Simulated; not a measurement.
# Timings for CH5BSSeSi: LDA, CCSD(T) and more

CH5BSSeSi has 10 atoms, and is taken here as neutral and with spin multiplicity 1. A run at the CCSD(T)/def2-TZVPP level (264 basis functions) took 3.6 min, on 4 threads of an Arm Neoverse V2.

Neighbour distances include: C–Se 1.78 Å, B–Se 2.31 Å, Si–S 2.13 Å, Si–C 1.86 Å. Single points, run with an electronic-structure code. Each run used 4 threads of an Arm Neoverse V2.

| Method | Basis | Energy (hartree) | Correlation energy (hartree) | HOMO–LUMO gap (eV) | Dipole (D) | Wall time | Notes |
| --- | --- | --- | --- | --- | --- | --- | --- |
| LDA | def2-TZVPP (264 functions) | −3148.61222 | – | 1.85 | – | 1.4 s |  |
| BLYP-D4 | def2-TZVPP (264 functions) | −3155.25415 | – | 1.86 | – | 2.5 s |  |
| B97M-V | def2-TZVPP (264 functions) | −3154.63176 | – | 2.23 | – | 11 s |  |
| r²SCAN-D4 | def2-TZVPP (264 functions) | −3155.12982 | – | 2.10 | 1.58 | 5.5 s | also forces |
| CAM-B3LYP-D4 | def2-TZVPP (264 functions) | −3155.33203 | – | 6.05 | – | 4.9 s |  |
| HSE06-D4 | def2-TZVPP (264 functions) | −3154.59341 | – | 2.95 | – | 4.4 s |  |
| PBE0-D4 | def2-TZVPP (264 functions) | −3154.60880 | – | 3.71 | – | 3.9 s |  |
| B2PLYP | def2-TZVPP (264 functions) | −3154.54304 | – | – | – | 8.0 s | 21 frozen orbitals |
| MP2 | def2-QZVPP (493 functions) | −3153.04530 | −1.17864 | – | – | 28 s | 21 frozen orbitals |
| RPA@PBE | def2-TZVPP (264 functions) | −3153.11962 | −1.39868 | – | – | 9.0 s | 21 frozen orbitals |
| CCSD(T) | def2-TZVPP (264 functions) | −3152.72132 | −0.92494 | – | – | 3.6 min | 21 frozen orbitals |

With matching settings and hardware, B2PLYP/def2-TZVPP took about 5.5 times as long as LDA/def2-TZVPP, RPA@PBE/def2-TZVPP about 6.2 times and CCSD(T)/def2-TZVPP about 150 times. No ratio to LDA/def2-TZVPP is drawn for r²SCAN-D4/def2-TZVPP or MP2/def2-QZVPP, since the runs differ in settings.

The CCSD(T)/def2-TZVPP run was launched with `dft run in.yaml --threads 4 --pin off --events-out ev --progress --plain --max-ram 10444MiB`.

Each time is the wall time of a single run on a host shared with other jobs, which makes it rough. The program was a development build of December 2026, and later builds may differ in speed. Unless noted, its times include a search for a lower state from other starts. Results belong to these settings; their convergence is not shown here.
